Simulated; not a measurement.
# C2H2AlFTe: results and run times by method

C2H2AlFTe (SMILES C#C[Te][AlH][F]) has 7 atoms, and is taken here as neutral and with spin multiplicity 1. A run at the r²SCAN-D4/def2-SVP level (96 basis functions) needed 7.6 s, on 1 thread of an AMD EPYC (Zen 3). Every run below took under ten seconds.

Neighbour distances include: Al–Te 2.53 Å, C–Te 2.05 Å, Al–F 1.65 Å, C–C 1.20 Å. Single points, run with an electronic-structure code. Each one ran with 1 thread of an AMD EPYC (Zen 3).
- r²SCAN-D4 (def2-SVP, 96 functions; no search from other starts; core potential): 7.6 s; energy −687.48958 hartree
- HF (STO-3G, 53 functions): 2.6 s; energy −6960.15555 hartree

No cost ratio is given, since the runs differ in settings.

The r²SCAN-D4/def2-SVP run was launched with `dft run input.yaml --threads 1 --pin off --max-ram 2610MiB --events-out events.jsonl --progress --plain --runs-dir runs`.

Each time is the wall time of a single run on a host shared with other jobs, which makes it rough. The times of the program are those of a development build of December 2026. Unless noted, its times include a search for a lower state from other starts. Results belong to these settings; their convergence is not shown here.
